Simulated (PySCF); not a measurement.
# What mPW1PW91 and B3LYP cost for C5H11N

C5H11N (SMILES NCC1CCC1) has 17 atoms, and is taken here as neutral and with spin multiplicity 1. A run at the B3LYP/def2-SVP level (139 basis functions) needed 12 s in PySCF, on 1 thread of an Arm Neoverse N1.

Neighbour distances: C–N 1.45 Å, C–C 1.52 to 1.54 Å, N–H 1.01 to 1.02 Å, C–H 1.09 to 1.11 Å. NMR calculation, run with PySCF 2.14.0 (with in-house routines). Settings: pcSseg-1 (157 functions); density fitting; continuum solvent, chloroform. mPW1PW91 took 28 s on 1 thread of an Arm Neoverse N1. Result: mean C shielding 155.0 ppm, mean H shielding 29.83 ppm, HOMO–LUMO gap 8.35 eV.

The geometry is the same as above. Single point, computed with PySCF 2.14.0 (with in-house routines). Settings: def2-SVP (139 functions); density fitting; continuum solvent, chloroform. B3LYP took 12 s on 1 thread of an Arm Neoverse N1. Result: energy −251.69147 hartree, HOMO–LUMO gap 7.83 eV, dipole 1.50 D.

Each time is the wall time of a single run on a host shared with other jobs, which makes it rough. Results belong to these settings; their convergence is not shown here.
